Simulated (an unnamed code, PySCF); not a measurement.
# What r²SCAN cost for C6H9FO

C6H9FO (SMILES C=CC1(F)CCOC1) has 17 atoms, and is taken here as neutral and with spin multiplicity 1.

Neighbour distances: C–F 1.39 Å, C–O 1.40 to 1.41 Å, C–C 1.32 to 1.55 Å, C–H 1.08 to 1.10 Å. Single points, run with the unnamed code. Hardware for each run: 2 threads of an Intel Xeon at 2.5 GHz (Skylake/Cascade Lake).
- r²SCAN-D4 (def2-SVP, 157 functions; no search from other starts): 6.6 s; energy −408.55322 hartree, HOMO–LUMO gap 5.59 eV
- HF (STO-3G, 49 functions): 1.1 s; energy −401.53559 hartree

No ratio is drawn from the two times, since the runs differ in settings.

Neighbour distances: C–F 1.39 Å, C–O 1.40 to 1.41 Å, C–C 1.32 to 1.55 Å, C–H 1.08 to 1.10 Å. NMR calculation, run with PySCF 2.14.0 (with in-house routines). Settings: 6-31++G** (198 functions); density fitting; mPW1PW91 on 1 thread of an Intel Xeon Platinum 8488C (Sapphire Rapids). Result: mean C shielding 107.9 ppm, mean H shielding 27.61 ppm, HOMO–LUMO gap 7.29 eV.

The r²SCAN-D4/def2-SVP run was launched with `dft run input.yaml --threads 2 --pin off --max-ram 5220MiB --events-out events.jsonl --progress --plain --runs-dir runs`.

Each time is the wall time of a single run on a shared host, where other jobs can slow it. The times of the unnamed code are those of a development build of December 2026. Unless noted, its times include a search for a lower state from other starts. The results hold for the settings shown, and need not be converged.
